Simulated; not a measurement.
# K3O at 10 levels of theory: results, times and hardware

K3O has 4 atoms, and is taken here with a charge of +1 and with spin multiplicity 1. A run at the CCSD(T)/def2-TZVPP level (130 basis functions) finished in 12 s, on 4 threads of an Arm Neoverse V1, building on an earlier run. Every run below took under a minute.

Neighbour distances: K–K 4.09 Å, K–O 2.36 Å. Single points, run with an electronic-structure code. Settings: no search from other starts. Each run used 4 threads of an Arm Neoverse V1.

| Method | Basis | Energy (hartree) | Correlation energy (hartree) | HOMO–LUMO gap (eV) | Wall time | Notes |
| --- | --- | --- | --- | --- | --- | --- |
| LDA | def2-TZVP (130 functions) | −1869.20769 | – | 2.01 | 0.80 s | started from an earlier run |
| PBE-D4 | def2-TZVP (130 functions) | −1874.21133 | – | 1.80 | 1.8 s | started from an earlier run |
| r²SCAN-D4 | def2-TZVP (130 functions) | −1874.79566 | – | 2.41 | 3.2 s | started from an earlier run |
| HF | STO-3G (44 functions) | −1853.03418 | – | 8.08 | 0.15 s |  |
| PBE0-D4 | def2-TZVP (130 functions) | −1874.34273 | – | 3.43 | 2.0 s | started from an earlier run |
| ωB97M-V | def2-TZVP (130 functions) | −1874.84246 | – | 6.46 | 8.5 s | started from an earlier run |
| B2PLYP | def2-TZVP (130 functions) | −1874.44764 | – | – | 3.3 s | 16 frozen orbitals; started from an earlier run |
| MP2 | def2-TZVP (130 functions) | −1873.01763 | −0.76180 | – | 1.1 s | 16 frozen orbitals; started from an earlier run |
| RPA@PBE | def2-TZVP (130 functions) | −1873.35738 | −1.13732 | – | 2.8 s | 16 frozen orbitals; started from an earlier run |
| CCSD(T) | def2-TZVPP (130 functions) | −1873.05724 | −0.80141 | – | 12 s | 16 frozen orbitals; started from an earlier run |

No ratio to PBE-D4/def2-TZVP is drawn for the higher levels, because of different settings or a start from an earlier run.

The CCSD(T)/def2-TZVPP run was launched with `dft run in.yaml --threads 4 --pin off --events-out ev --progress --plain --max-ram 3916MiB`.

Each time is the wall time of a single run on a host shared with other jobs, which makes it rough. The program was a development build of December 2026, and later builds may differ in speed. The results hold for the settings shown, and need not be converged.
